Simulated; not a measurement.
# What HF and r²SCAN cost for C2H6BKO

C2H6BKO has 11 atoms, and is taken here as neutral and with spin multiplicity 1. A run at the r²SCAN-D4/def2-SVP level (110 basis functions) took 7.5 s, on 2 threads of an AMD EPYC (Zen 3). Every run below took under ten seconds.

Neighbour distances include: K–O 2.22 Å, K–C 3.02 Å, K–B 2.54 Å, B–O 1.52 Å. Single points, computed with an electronic-structure code. Each one ran with 2 threads of an AMD EPYC (Zen 3).
- r²SCAN-D4 (def2-SVP, 110 functions; no search from other starts): 7.5 s; energy −779.50796 hartree
- HF (STO-3G, 39 functions): 1.1 s; energy −769.62398 hartree

No ratio is drawn from the two times, since the runs differ in settings.

The r²SCAN-D4/def2-SVP run was launched with `dft run input.yaml --threads 2 --pin off --max-ram 4350MiB --events-out events.jsonl --progress --plain --runs-dir runs`.

Times are wall-clock times, each measured once on a host shared with other jobs, which makes it rough. The times of the program are those of a development build of December 2026. Unless noted, its times include a search for a lower state from other starts. The results hold for the settings shown, and need not be converged.
